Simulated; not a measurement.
# CH4BLiSi: results and run times by method

CH4BLiSi has 8 atoms, and is taken here as neutral and with spin multiplicity 1. A run at the r²SCAN-D4/def2-SVP level (75 basis functions) took 2.5 s, on 1 thread of an Arm Neoverse V1. Every run below took under ten seconds.

Neighbour distances include: B–Si 1.93 Å, Li–Si 2.59 Å, B–C 1.46 Å, Li–C 2.22 Å. Single points, computed with an electronic-structure code. Each one ran with 1 thread of an Arm Neoverse V1.

| Method | Basis | Energy (hartree) | Wall time | Notes |
| --- | --- | --- | --- | --- |
| r²SCAN-D4 | def2-SVP (75 functions) | −361.97873 | 2.5 s | no search from other starts |
| HF | STO-3G (28 functions) | −356.89482 | 0.16 s |  |

No ratio is drawn from the two times, since the runs differ in settings.

The r²SCAN-D4/def2-SVP run was launched with `dft run input.yaml --threads 1 --pin off --max-ram 2610MiB --events-out events.jsonl --progress --plain --runs-dir runs`.

Times are wall-clock times, each measured once on a shared host, where other jobs can slow it. The program was a development build of December 2026, and later builds may differ in speed. Unless noted, its times include a search for a lower state from other starts. The results hold for the settings shown, and need not be converged.
